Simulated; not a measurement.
# What PBE and PBE0 cost for ZnH2OCl

ZnH2OCl has 5 atoms, and is taken here as neutral and with spin multiplicity 2. A geometry optimisation at the PBE0-D4/def2-SVP level (73 basis functions) took 22 s, on 2 threads of an Intel Xeon Platinum 8259CL (Cascade Lake).

Neighbour distances at the start: Zn–Cl 2.20 Å, Zn–O 1.77 Å, O–H 0.96 Å. No bond of normal length joins ZnHOCl and H, which come within 2.57 Å. Geometry optimisation, run with an electronic-structure code. Settings: def2-SVP (73 functions); unrestricted. PBE0-D4 took 22 s on 2 threads of an Intel Xeon Platinum 8259CL (Cascade Lake). Result: energy −2315.04494 hartree, dipole 1.92 D.

Neighbour distances at the start: Zn–Cl 2.20 Å, Zn–O 1.78 Å, O–H 0.98 Å. No bond of normal length joins ZnHOCl and H, which come within 2.57 Å. Geometry optimisation, run with an electronic-structure code. Settings: def2-SVP (73 functions); unrestricted. PBE took 7.7 s on 2 threads of an Intel Xeon 6975P-C (Granite Rapids). Result: energy −2314.97542 hartree, dipole 1.89 D.

The PBE0-D4 run was launched with `dft run input.yaml --threads 2 --pin off --max-ram 3072MiB --backend cpu --events-out ev --progress --plain --runs-dir out`.

Each time is the wall time of a single run on a host shared with other jobs, which makes it rough. The program was a development build of December 2026, and later builds may differ in speed. Unless noted, its times include a search for a lower state from other starts. The results hold for the settings shown, and need not be converged.
